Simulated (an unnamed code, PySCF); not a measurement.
The cost of calculations on C6H7OP

C6H7OP (SMILES COc1ccpcc1) has 15 atoms, and is taken here as neutral and with spin multiplicity 1. A run at the CCSD(T)/def2-SVP level (151 basis functions) took 42 s in the unnamed code, on 4 threads of an Arm Neoverse V1.

Neighbour distances: C–P 1.74 to 1.75 Å, C–O 1.36 to 1.41 Å, C–C 1.39 to 1.41 Å, C–H 1.09 to 1.10 Å. Single points, run with the unnamed code. Each run used 4 threads of an Arm Neoverse V1.

Method   Basis                       Energy (hartree)  Correlation energy (hartree)  Wall time  Notes
MP2      def2-TZVPP (357 functions)  −648.31957        −1.34281                      14 s       12 frozen orbitals
CCSD(T)  def2-SVP (151 functions)    −647.70649        −1.19146                      42 s       12 frozen orbitals

No cost ratio is given, since the runs differ in settings.

Another geometry was used too. Neighbour distances: C–P 1.73 to 1.74 Å, C–O 1.36 to 1.41 Å, C–C 1.37 to 1.40 Å, C–H 1.08 to 1.10 Å. NMR calculation with field gradients, computed with PySCF 2.14.0 (with in-house routines). Settings: pcSseg-1 (178 functions); density fitting; PBE0. Result: mean C shielding 52.5 ppm, mean H shielding 25.19 ppm, HOMO–LUMO gap 5.32 eV.

Neighbour distances: C–P 1.73 to 1.74 Å, C–O 1.36 to 1.41 Å, C–C 1.37 to 1.40 Å, C–H 1.08 to 1.10 Å. Single point, computed with the unnamed code. Settings: def2-SVP (151 functions); no search from other starts. r²SCAN-D4 took 2.2 s on 4 threads of an Arm Neoverse V1. Result: energy −648.87215 hartree.

The CCSD(T)/def2-SVP run was launched with:
    dft run input.yaml --threads 4 --pin off --max-ram 7830MiB --events-out events.jsonl --progress --plain --runs-dir runs

Times are wall-clock times, each measured once on a host shared with other jobs, which makes it rough. The unnamed code was a development build of December 2026, and later builds may differ in speed. Unless noted, its times include a search for a lower state from other starts. Results belong to these settings; their convergence is not shown here.
